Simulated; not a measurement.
# What PBE and CCSD(T) cost for C4H5FO

C4H5FO (SMILES COC1=C(F)C1) has 11 atoms, and is taken here as neutral and with spin multiplicity 1. A run at the CCSD(T)/def2-TZVPP level (256 basis functions) took 3.2 min, on 4 threads of an Arm Neoverse V1. Every run below took under five minutes.

Neighbour distances: C–F 1.31 Å, C–O 1.32 to 1.42 Å, C–C 1.28 to 1.52 Å, C–H 1.09 to 1.10 Å. Single points, computed with an electronic-structure code. Each one ran with 4 threads of an Arm Neoverse V1.

| Method | Basis | Energy (hartree) | Correlation energy (hartree) | HOMO–LUMO gap (eV) | Dipole (D) | Wall time | Notes |
| --- | --- | --- | --- | --- | --- | --- | --- |
| PBE-D4 | def2-TZVPP (256 functions) | −330.13937 | – | 5.36 | 2.50 | 2.3 s | also forces |
| r²SCAN-D4 | def2-TZVPP (256 functions) | −330.33269 | – | 5.90 | 2.59 | 4.3 s | also forces |
| PBE0-D4 | def2-TZVPP (256 functions) | −330.14805 | – | 7.46 | – | 2.5 s |  |
| ωB97M-V | def2-TZVPP (256 functions) | −330.38770 | – | 11.14 | 2.65 | 9.5 s | also forces |
| ωB97X-V | def2-TZVPP (256 functions) | −330.39876 | – | 11.64 | – | 7.0 s |  |
| B2PLYP | def2-TZVPP (256 functions) | −330.25894 | – | – | – | 5.5 s | 6 frozen orbitals |
| MP2 | def2-QZVPP (492 functions) | −329.90313 | −1.21116 | – | – | 22 s | 6 frozen orbitals |
| CCSD(T) | def2-TZVPP (256 functions) | −329.87835 | −1.20101 | – | – | 3.2 min | 6 frozen orbitals |

At the same numerical settings on the same kind of machine, r²SCAN-D4/def2-TZVPP took about 1.8 times as long as PBE-D4/def2-TZVPP, and ωB97M-V/def2-TZVPP about 4.1 times. No ratio to PBE-D4/def2-TZVPP is drawn for the other higher levels, since the runs differ in settings.

The CCSD(T)/def2-TZVPP run was launched with `dft run in.yaml --threads 4 --pin off --events-out ev --progress --plain --max-ram 10444MiB`.

Each time is the wall time of a single run on a host shared with other jobs, which makes it rough. The program was a development build of December 2026, and later builds may differ in speed. Unless noted, its times include a search for a lower state from other starts. The results hold for the settings shown, and need not be converged.
